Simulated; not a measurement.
# Timings for Ti3N2O3: PBE, HSE06 and more

The system is a crystal of composition Ti3N2O3. A run at the HSE06 level (16 atoms, 4×4×2 k mesh) took 2.6 min, on one NVIDIA H100 GPU and 2 threads of an AMD EPYC 7R13 (Zen 3). Every run below took under five minutes.

Cell: 16 atoms, space group Cmc2_1, edges of 5.273, 5.273 and 9.971 Å, angles of 90°, 90° and 138.5°, 11.49 Å³ per atom. Single points with forces, stress and bands on a path, run with an electronic-structure code. Settings: no spin polarisation. Hardware for each run: one NVIDIA H100 GPU and 2 threads of an AMD EPYC 7R13 (Zen 3).

| Method | Basis | k mesh | Gap (eV) | Pressure (GPa) | Largest force (eV/Å) | Wall time |
| --- | --- | --- | --- | --- | --- | --- |
| PBE | PAW, 420 eV | 8×8×4 | 1.83 | 3.9 | 0.157 | 18 s |
| r²SCAN | PAW, 500 eV | 8×8×4 | 2.16 | 0.0 | 0.003 | 27 s |
| HSE06 | PAW, 420 eV | 4×4×2 | 3.15 | −2.7 | 0.276 | 2.6 min |
| PBE0 | PAW, 420 eV | 4×4×2 | 3.88 | −2.8 | 0.289 | 2.3 min |

No ratio to PBE is drawn for r²SCAN, HSE06 or PBE0, since the runs differ in settings.

Starting cell: 16 atoms, space group Cmc2_1, edges of 5.305, 5.305 and 10.047 Å, angles of 90°, 90° and 138.5°, 11.71 Å³ per atom. Relaxation of cell and atoms, computed with an electronic-structure code. Further output: fields on a grid. Settings: plane waves to 500 eV with PAW; a 6×6×2 k mesh; no spin polarisation. r²SCAN took 31 s on one NVIDIA H100 GPU and 2 threads of an AMD EPYC 7R13 (Zen 3). Result: relaxed volume 11.49 Å³/atom, gap 2.16 eV.

Each time is the wall time of a single run on a host shared with other jobs, which makes it rough. Other jobs may have used the GPU too. The program was a development build of December 2026, and later builds may differ in speed. Gaps are read on the k mesh, which can miss the band edges. The results hold for the settings shown, and need not be converged.
